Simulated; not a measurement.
# What PBE and CCSD(T) cost for Be3S3

Be3S3 has 6 atoms, and is taken here with a charge of +1 and with spin multiplicity 2. A run at the CCSD(T)/def2-TZVPP level (183 basis functions) took 7.0 min, on 4 threads of an Arm Neoverse V1, building on an earlier run.

Neighbour distances: Be–S 1.90 to 1.97 Å. Single points, computed with an electronic-structure code. Settings: unrestricted; no search from other starts. Each run used 4 threads of an Arm Neoverse V1.

| Method | Basis | Energy (hartree) | Correlation energy (hartree) | Wall time | Notes |
| --- | --- | --- | --- | --- | --- |
| LDA | def2-TZVP (168 functions) | −1234.06805 | – | 1.6 s | started from an earlier run |
| PBE-D4 | def2-TZVP (168 functions) | −1238.18928 | – | 3.0 s | started from an earlier run |
| r²SCAN-D4 | def2-TZVP (168 functions) | −1238.68066 | – | 9.0 s | started from an earlier run; also forces |
| HF | 6-31G (66 functions) | −1236.32108 | – | 0.50 s |  |
| B3LYP-D4 | def2-TZVP (168 functions) | −1238.85770 | – | 4.9 s | started from an earlier run |
| LC-ωPBE | def2-TZVP (168 functions) | −1238.34877 | – | 6.0 s | started from an earlier run |
| PBE0-D4 | def2-TZVP (168 functions) | −1238.29179 | – | 5.5 s | started from an earlier run |
| MP2 | def2-TZVP (168 functions) | −1237.15387 | −0.64723 | 2.8 s | 15 frozen orbitals; started from an earlier run |
| CCSD(T) | def2-TZVPP (183 functions) | −1237.25771 | −0.75094 | 7.0 min | 15 frozen orbitals; started from an earlier run |

No ratio to PBE-D4/def2-TZVP is drawn for the higher levels, because of different settings or a start from an earlier run.

The CCSD(T)/def2-TZVPP run was launched with `dft run in.yaml --threads 4 --pin off --events-out ev --progress --plain --max-ram 4787MiB`.

Times are wall-clock times, each measured once on a shared host, where other jobs can slow it. The program was a development build of December 2026, and later builds may differ in speed. Results belong to these settings; their convergence is not shown here.
